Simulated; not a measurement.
Timings for CHGe2: PBE, CCSDT(Q) and more

CHGe2 has 4 atoms, and is taken here with a charge of +1 and with spin multiplicity 1. A run at the CCSDT(Q)/cc-pVDZ level (73 basis functions) took 2.3 min, on 1 thread of an Intel Xeon at 2.8 GHz. Every run below took under five minutes.

Neighbour distances: Ge–Ge 2.63 Å, Ge–C 1.86 Å, C–H 1.09 Å. Single points, run with an electronic-structure code. Each run used 1 thread of an Intel Xeon at 2.8 GHz.

Method         Basis                   Energy (hartree)  Correlation energy (hartree)  Wall time  Notes
PBE            cc-pVDZ (73 functions)  −4191.62255       –                             16 s       unrestricted
B97M-V         cc-pVDZ (73 functions)  −4191.50995       –                             62 s       unrestricted
r²SCAN         cc-pVDZ (73 functions)  −4192.24131       –                             49 s       unrestricted; also forces
HF             cc-pVDZ (73 functions)  −4188.79127       –                             17 s       unrestricted
B3LYP          cc-pVDZ (73 functions)  −4192.39019       –                             5.5 s      unrestricted
CAM-B3LYP      cc-pVDZ (73 functions)  −4192.50775       –                             7.0 s      unrestricted
ωB97M-V        cc-pVDZ (73 functions)  −4192.06264       –                             22 s       unrestricted; also forces
B2PLYP         cc-pVDZ (73 functions)  −4191.42872       –                             20 s       29 frozen orbitals; unrestricted
MP2            cc-pVDZ (73 functions)  −4189.05021       −0.26017                      1.9 s      29 frozen orbitals; unrestricted; no search from other starts
RPA@PBE        cc-pVDZ (73 functions)  −4189.20037       −0.45302                      20 s       29 frozen orbitals; unrestricted
MRCISD+Q(8,8)  cc-pVDZ (73 functions)  −4189.09361       –                             40 s       frozen core
CCSD           cc-pVDZ (73 functions)  −4189.07897       −0.28771                      68 s       29 frozen orbitals; unrestricted
CCSD(T)        STO-3G (42 functions)   −4141.36883       −0.16954                      23 s       29 frozen orbitals; unrestricted
CCSDT(Q)       cc-pVDZ (73 functions)  −4189.09582       −0.30455                      2.3 min    29 frozen orbitals; unrestricted

No ratio to PBE/cc-pVDZ is drawn for the higher levels, because of different settings or searches for a lower state. ⟨S²⟩ of the unrestricted determinant reaches 0.46, against 0.00 for a pure spin state. The T1 diagnostic reaches 0.081, so coupled cluster is less dependable here than usual.

The CCSDT(Q)/cc-pVDZ run was launched with:
    dft run in.yaml --threads 1 --pin off --events-out ev --progress --plain --max-ram 2393MiB

Each time is the wall time of a single run on a host shared with other jobs, which makes it rough. The times of the program are those of a development build of December 2026. Unless noted, its times include a search for a lower state from other starts. The results hold for the settings shown, and need not be converged.
